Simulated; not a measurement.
# C3H6GeO: results and run times by method

C3H6GeO (SMILES [GeH3][O]C1C=C1) has 11 atoms, and is taken here as neutral and with spin multiplicity 1. A run at the r²SCAN-D4/def2-SVP level (118 basis functions) finished in 2.2 s, on 2 threads of an Intel Xeon at 2.7 GHz. Every run below took under ten seconds.

Neighbour distances include: Ge–O 1.74 Å, C–O 1.40 Å, C–C 1.31 to 1.49 Å, Ge–H 1.49 to 1.50 Å. Single points, run with an electronic-structure code. Each one ran with 2 threads of an Intel Xeon at 2.7 GHz.
- r²SCAN-D4 (def2-SVP, 118 functions; no search from other starts): 2.2 s; energy −2269.53460 hartree
- HF (STO-3G, 44 functions): 0.61 s; energy −2241.19599 hartree

No cost ratio is given, since the runs differ in settings.

The r²SCAN-D4/def2-SVP run was launched with `dft run input.yaml --threads 2 --pin off --max-ram 4350MiB --events-out events.jsonl --progress --plain --runs-dir runs`.

Each time is the wall time of a single run on a host shared with other jobs, which makes it rough. The times of the program are those of a development build of December 2026. Unless noted, its times include a search for a lower state from other starts. Results belong to these settings; their convergence is not shown here.
